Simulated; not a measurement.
# The cost of calculations on CH4Al2N

CH4Al2N (SMILES [AlH2][C][N][AlH2]) has 8 atoms, and is taken here as neutral and with spin multiplicity 2. A run at the r²SCAN-D4/def2-SVP level (84 basis functions) finished in 5.4 s, on 2 threads of an Arm Neoverse V1.

Neighbour distances: Al–N 1.84 Å, Al–C 2.04 Å, C–N 1.21 Å, Al–H 1.54 to 1.67 Å. Single points, computed with an electronic-structure code. Settings: unrestricted. Each one ran with 2 threads of an Arm Neoverse V1.

| Method | Basis | Energy (hartree) | Wall time | Notes |
| --- | --- | --- | --- | --- |
| r²SCAN-D4 | def2-SVP (84 functions) | −579.70514 | 5.4 s | no search from other starts |
| HF | STO-3G (32 functions) | −571.40990 | 0.34 s |  |

No cost ratio is given, since the runs differ in settings.

The r²SCAN-D4/def2-SVP run was launched with `dft run input.yaml --threads 2 --pin off --max-ram 4350MiB --events-out events.jsonl --progress --plain --runs-dir runs`.

Each time is the wall time of a single run on a host shared with other jobs, which makes it rough. The program was a development build of December 2026, and later builds may differ in speed. Unless noted, its times include a search for a lower state from other starts. Results belong to these settings; their convergence is not shown here.
